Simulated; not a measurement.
# InSn31O64 at 3 levels of theory: results, times and hardware

The system is a supercell of composition InSn31O64 with a charge of −1 per cell. A run at the HSE06 level (96 atoms, 1×1×1 k mesh) finished in 19 s, on one NVIDIA H100 GPU and 4 threads of an AMD EPYC 7R13 (Zen 3), building on an earlier run. Every run below took under a minute.

Cell: 96 atoms, edges of 11.626, 11.626 and 13.654 Å, angles of 54°, 54° and 71.9°, 12.58 Å³ per atom. Single points with forces, computed with an electronic-structure code. Settings: a 1×1×1 k mesh; no spin polarisation. Each one ran with one NVIDIA H100 GPU and 4 threads of an AMD EPYC 7R13 (Zen 3).
- PBE (plane waves to 420 eV with PAW (an earlier set); started from an earlier run): 2.3 s; gap 0.71 eV, largest force 0.025 eV/Å
- r²SCAN (plane waves to 500 eV with PAW (an earlier set)): 4.6 s; gap 1.37 eV, largest force 0.176 eV/Å
- HSE06 (plane waves to 420 eV with PAW (an earlier set); started from an earlier run; also populations and analysis of states): 19 s; gap 2.43 eV, largest force 0.316 eV/Å

No ratio to PBE is drawn for r²SCAN or HSE06, since the runs differ in settings. The gap is 1.72 eV wider with HSE06 than with PBE.

Each time is the wall time of a single run on a shared host, where other jobs can slow it. Other jobs may have used the GPU too. The times of the program are those of a development build of December 2026. Gaps lie between the cell's highest filled and lowest empty level on the k mesh. The results hold for the settings shown, and need not be converged.
